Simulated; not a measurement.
# Timings for AlBH4SeO: HF and r²SCAN

AlBH4SeO (SMILES B1[O][AlH2-][SeH+]1) has 8 atoms, and is taken here as neutral and with spin multiplicity 1. A run at the r²SCAN-D4/def2-SVP level (98 basis functions) finished in 2.0 s, on 2 threads of an Arm Neoverse V1.

Neighbour distances include: Al–Se 2.79 Å, B–Se 2.10 Å, Al–O 1.74 Å, B–O 1.29 Å. Single points, computed with an electronic-structure code. Each one ran with 2 threads of an Arm Neoverse V1.

| Method | Basis | Energy (hartree) | Wall time | Notes |
| --- | --- | --- | --- | --- |
| r²SCAN-D4 | def2-SVP (98 functions) | −2746.02913 | 2.0 s | no search from other starts |
| HF | STO-3G (41 functions) | −2713.24797 | 0.22 s |  |

No cost ratio is given, since the runs differ in settings.

The r²SCAN-D4/def2-SVP run was launched with `dft run input.yaml --threads 2 --pin off --max-ram 4350MiB --events-out events.jsonl --progress --plain --runs-dir runs`.

Each time is the wall time of a single run on a shared host, where other jobs can slow it. The times of the program are those of a development build of December 2026. Unless noted, its times include a search for a lower state from other starts. Results belong to these settings; their convergence is not shown here.
